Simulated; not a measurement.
# How long does r²SCAN take for Ca2Al3O3?

The system is a crystal of composition Ca2Al3O3. A run at the r²SCAN level (16 atoms, 8×8×2 k mesh) finished in 65 s, on 1 thread of an Arm Neoverse V1. Every run below took under five minutes.

Cell: 16 atoms, space group P4/nmm, edges of 3.743, 3.743 and 17.138 Å, angles of 90°, 15.01 Å³ per atom. Single points with forces and stress, run with an electronic-structure code. Settings: no spin polarisation. Hardware for each run: 1 thread of an Arm Neoverse V1.

| Method | Basis | k mesh | Gap (eV) | Pressure (GPa) | Largest force (eV/Å) | Wall time |
| --- | --- | --- | --- | --- | --- | --- |
| PBE | PAW, 420 eV | 6×6×2 | none | 0.1 | 0.145 | 22 s |
| r²SCAN | PAW, 500 eV | 8×8×2 | none | −2.5 | 0.249 | 65 s |

No cost ratio is given, since the runs differ in settings.

The r²SCAN run was launched with `dft run input.yaml --threads 1 --pin off --max-ram 2560MiB --backend cpu --events-out ev --progress --plain --runs-dir out`.

Times are wall-clock times, each measured once on a host shared with other jobs, which makes it rough. The program was a development build of December 2026, and later builds may differ in speed. The results hold for the settings shown, and need not be converged.
